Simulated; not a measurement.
# How long does CCSD(T) take for C6ClF5?

C6ClF5 has 12 atoms, and is taken here with a charge of +1 and with spin multiplicity 2. A run at the CCSD(T)/def2-TZVPP level (383 basis functions) needed 2.7 min, on one NVIDIA H100 GPU and 4 threads of an AMD EPYC 7R13 (Zen 3).

Neighbour distances: C–Cl 1.70 Å, C–F 1.32 Å, C–C 1.38 to 1.39 Å. Single points, computed with an electronic-structure code. Settings: unrestricted. Each run used one NVIDIA H100 GPU and 4 threads of an AMD EPYC 7R13 (Zen 3).

| Method | Basis | Energy (hartree) | Correlation energy (hartree) | Wall time | Notes |
| --- | --- | --- | --- | --- | --- |
| PBE-D4 | def2-TZVPP (383 functions) | −1187.07619 | – | 8.5 s |  |
| r²SCAN-D4 | def2-TZVPP (383 functions) | −1187.62667 | – | 8.5 s |  |
| B3LYP-D4 | def2-TZVPP (383 functions) | −1187.99625 | – | 6.5 s |  |
| PBE0-D4 | def2-TZVPP (383 functions) | −1187.09356 | – | 6.5 s |  |
| ωB97M-V | def2-TZVPP (383 functions) | −1187.76607 | – | 7.5 s |  |
| B2PLYP | def2-TZVPP (383 functions) | −1187.37943 | – | 9.5 s | 16 frozen orbitals |
| MP2 | def2-QZVPP (697 functions) | −1186.32865 | −2.47434 | 29 s | 16 frozen orbitals |
| CCSD(T) | def2-TZVPP (383 functions) | −1186.21733 | −2.40612 | 2.7 min | 16 frozen orbitals |

No ratio to PBE-D4/def2-TZVPP is drawn for the higher levels, because of different settings or searches for a lower state.

The CCSD(T)/def2-TZVPP run was launched with `dft run in.yaml --threads 4 --pin off --events-out ev --progress --plain --max-ram 63488MiB --backend cuda --devices 0, --max-vram 37GiB`.

Each time is the wall time of a single run on a shared host, where other jobs can slow it. Other jobs may have used the GPU too. The times of the program are those of a development build of December 2026. Unless noted, its times include a search for a lower state from other starts. Results belong to these settings; their convergence is not shown here.
